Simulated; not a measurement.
# C5H6Cl2 at 2 levels of theory: results, times and hardware

C5H6Cl2 (SMILES C=CCC(Cl)=CCl) has 13 atoms, and is taken here as neutral and with spin multiplicity 1. A run at the r²SCAN-D4/def2-SVP level (136 basis functions) took 2.1 s, on 4 threads of an Arm Neoverse V1. Every run below took under ten seconds.

Neighbour distances: C–Cl 1.72 to 1.73 Å, C–C 1.32 to 1.50 Å, C–H 1.08 to 1.09 Å. Single points, computed with an electronic-structure code. Each one ran with 4 threads of an Arm Neoverse V1.
- r²SCAN-D4 (def2-SVP, 136 functions; no search from other starts): 2.1 s; energy −1113.88619 hartree
- HF (STO-3G, 49 functions): 0.20 s; energy −1099.59192 hartree

No cost ratio is given, since the runs differ in settings.

The r²SCAN-D4/def2-SVP run was launched with `dft run input.yaml --threads 4 --pin off --max-ram 7830MiB --events-out events.jsonl --progress --plain --runs-dir runs`.

Times are wall-clock times, each measured once on a shared host, where other jobs can slow it. The times of the program are those of a development build of December 2026. Unless noted, its times include a search for a lower state from other starts. The results hold for the settings shown, and need not be converged.
